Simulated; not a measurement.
# How long does CCSD(T) take for C4H10OSSi?

C4H10OSSi (SMILES CCC(=S)O[SiH2]C) has 17 atoms, and is taken here as neutral and with spin multiplicity 1. A run at the CCSD(T)/def2-SVP level (156 basis functions) finished in 34 s, on 2 threads of an Intel Xeon Platinum 8559C (Emerald Rapids).

Neighbour distances include: C–S 1.65 Å, Si–O 1.73 Å, Si–C 1.86 Å, C–O 1.33 Å. Single points, computed with an electronic-structure code. Each one ran with 2 threads of an Intel Xeon Platinum 8559C (Emerald Rapids).

| Method | Basis | Energy (hartree) | Correlation energy (hartree) | Wall time | Notes |
| --- | --- | --- | --- | --- | --- |
| MP2 | def2-TZVPP (379 functions) | −919.99790 | −1.21522 | 14 s | 15 frozen orbitals |
| CCSD(T) | def2-SVP (156 functions) | −919.35999 | −1.08458 | 34 s | 15 frozen orbitals |

No ratio is drawn from the two times, since the runs differ in settings.

Another geometry was used too. Neighbour distances include: C–S 1.63 Å, Si–O 1.65 Å, Si–C 1.89 Å, C–O 1.31 Å. Single point, run with an electronic-structure code. Settings: def2-SVP (156 functions); no search from other starts. r²SCAN-D4 took 2.0 s on 2 threads of an Intel Xeon Platinum 8559C (Emerald Rapids). Result: energy −920.80771 hartree.

The CCSD(T)/def2-SVP run was launched with `dft run input.yaml --threads 2 --pin off --max-ram 5220MiB --events-out events.jsonl --progress --plain --runs-dir runs`.

Each time is the wall time of a single run on a shared host, where other jobs can slow it. The program was a development build of December 2026, and later builds may differ in speed. Unless noted, its times include a search for a lower state from other starts. Results belong to these settings; their convergence is not shown here.
